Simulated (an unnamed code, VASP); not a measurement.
What LDA and HSE06 cost for NbAu2

The system is a crystal of composition NbAu2. A run at the HSE06 level (3 atoms, 4×4×6 k mesh) needed 59 s in the unnamed code, on 2 threads of an Intel Xeon at 2.5 GHz (Skylake/Cascade Lake).

Cell: 3 atoms, space group P6/mmm, edges of 4.610, 4.610 and 2.720 Å, angles of 90°, 90° and 120°, 16.69 Å³ per atom. Single points with forces and stress, run with the unnamed code. Settings: no spin polarisation.

Method  Basis              k mesh  Gap (eV)  Pressure (GPa)  Wall time  Hardware                                                 Notes
LDA     all-electron LAPW  7×7×10  none      −2.8            40 s       2 threads, Arm Neoverse V1                               also bands on a path
PBEsol  all-electron LAPW  7×7×10  none      1.7             41 s       2 threads, Arm Neoverse V1                               also bands on a path
r²SCAN  PAW, 500 eV        7×7×10  none      6.5             9.2 s      2 threads, Intel Xeon at 2.5 GHz (Skylake/Cascade Lake)
HSE06   PAW, 420 eV        4×4×6   none      4.0             59 s       2 threads, Intel Xeon at 2.5 GHz (Skylake/Cascade Lake)  also DOS
PBE0    PAW, 420 eV        4×4×6   none      4.2             58 s       2 threads, Intel Xeon at 2.5 GHz (Skylake/Cascade Lake)  also DOS and fields on a grid

No ratio to LDA is drawn for r²SCAN, HSE06 or PBE0, since the runs differ in hardware and settings.

The starting cell is the same as above. Relaxations of cell and atoms, run with VASP 6.6.1. Settings: plane waves to 600 eV with PAW (Au, Nb_sv); no spin polarisation.

Method        k mesh    Relaxed volume (Å³/atom)  Gap (eV)
PBEsol        12×12×16  16.79                     none
r²SCAN+rVV10  7×7×10    17.07                     none

No cost ratio is given, since the runs differ in hardware and settings.

The HSE06 run was launched with:
    dft run input.yaml --threads 2 --pin off --max-ram 5632MiB --backend cpu --events-out ev --progress --plain --runs-dir out

Times are wall-clock times, each measured once on a host shared with other jobs, which makes it rough. The unnamed code was a development build of December 2026, and later builds may differ in speed. The results hold for the settings shown, and need not be converged.
